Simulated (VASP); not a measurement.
# What PBE and HSE06 cost for RuAgSe2

The system is a crystal of composition RuAgSe2. A run at the HSE06 level (8 atoms, 2×2×2 k mesh) finished in 29 min in VASP, with 1 MPI rank on an AMD EPYC 7R43 (Zen 3).

Cell: 8 atoms, space group I-42d, edges of 5.916, 5.916 and 6.809 Å, angles of 64.3°, 64.3° and 90°, 23.50 Å³ per atom. Single points with forces and stress, run with VASP 6.6.1. Settings: no spin polarisation.
- PBE (plane waves to 500 eV with PAW (Ag, Ru_pv, Se); 5×5×5 mesh): 5.5 min with 1 MPI rank on an AMD EPYC (Zen 3); no gap, pressure 2.0 GPa, largest force 0.078 eV/Å
- HSE06 (plane waves to 400 eV with PAW (Ag, Ru_pv, Se); 2×2×2 mesh): 29 min with 1 MPI rank on an AMD EPYC 7R43 (Zen 3); no gap, pressure −0.5 GPa, largest force 0.173 eV/Å

No cost ratio is given, since the runs differ in hardware and settings. The time of HSE06 includes a first step with PBE, which took 36 s. A busy host probably lengthened the run of HSE06.

Each step of the HSE06 run was launched with `mpirun -np 1 vasp_std > vasp.out`.

Each time is the wall time of a single run on a host shared with other jobs, which makes it rough. The 2×2×2 mesh is coarse, and a denser one would cost more. The results hold for the settings shown, and need not be converged.
